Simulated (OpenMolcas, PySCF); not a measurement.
# What ωB97X cost for C4H6O

C4H6O has 11 atoms, and is taken here with a charge of −1 and with spin multiplicity 2. A run at the ωB97X-D3(BJ)/ma-def2-TZVP level (211 basis functions) finished in 20 s in PySCF, on 1 thread of an Arm Neoverse V1.

Neighbour distances: C–O 1.41 Å, C–C 1.33 to 1.50 Å, C–H 1.09 to 1.11 Å. Single point, run with PySCF 2.14.0 (with in-house routines). Settings: ma-def2-TZVP (211 functions); unrestricted; density fitting. ωB97X-D3(BJ) took 20 s on 1 thread of an Arm Neoverse V1. Result: energy −231.35948 hartree.

The highest filled level lies above zero in at least one run, where the extra charge is then held only by the finite basis.

Another geometry was used too. Neighbour distances: C–O 1.42 Å, C–C 1.32 to 1.50 Å, C–H 1.07 to 1.10 Å. Single point, run with OpenMolcas 26.06. Settings: ANO-XS-VDZP (100 functions); unrestricted; DKH2; HF. Result: energy −229.77167 hartree.

The highest filled level lies above zero in at least one run, where the extra charge is then held only by the finite basis.

Times are wall-clock times, each measured once on a host shared with other jobs, which makes it rough. The results hold for the settings shown, and need not be converged.
